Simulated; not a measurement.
# Timings for C6H8OS: r²SCAN, CCSD(T) and more

C6H8OS (SMILES O=C1C=CSCCC1) has 16 atoms, and is taken here as neutral and with spin multiplicity 1. A run at the CCSD(T)/def2-SVP level (156 basis functions) finished in 43 s, on 4 threads of an Arm Neoverse V1. Every run below took under a minute.

Neighbour distances: C–S 1.72 to 1.81 Å, C–O 1.22 Å, C–C 1.35 to 1.52 Å, C–H 1.09 to 1.11 Å. Single points, computed with an electronic-structure code. Each one ran with 4 threads of an Arm Neoverse V1.

| Method | Basis | Energy (hartree) | Correlation energy (hartree) | Wall time | Notes |
| --- | --- | --- | --- | --- | --- |
| MP2 | def2-TZVPP (371 functions) | −705.74151 | −1.38064 | 14 s | 12 frozen orbitals |
| CCSD(T) | def2-SVP (156 functions) | −705.10128 | −1.22649 | 43 s | 12 frozen orbitals |

No cost ratio is given, since the runs differ in settings.

Another geometry was used too. Neighbour distances: C–S 1.72 to 1.83 Å, C–O 1.22 Å, C–C 1.34 to 1.53 Å, C–H 1.08 to 1.09 Å. Single point, run with an electronic-structure code. Settings: def2-SVP (156 functions); no search from other starts. r²SCAN-D4 took 2.3 s on 4 threads of an Arm Neoverse V1. Result: energy −706.29497 hartree.

The CCSD(T)/def2-SVP run was launched with `dft run input.yaml --threads 4 --pin off --max-ram 7830MiB --events-out events.jsonl --progress --plain --runs-dir runs`.

Times are wall-clock times, each measured once on a shared host, where other jobs can slow it. The times of the program are those of a development build of December 2026. Unless noted, its times include a search for a lower state from other starts. The results hold for the settings shown, and need not be converged.
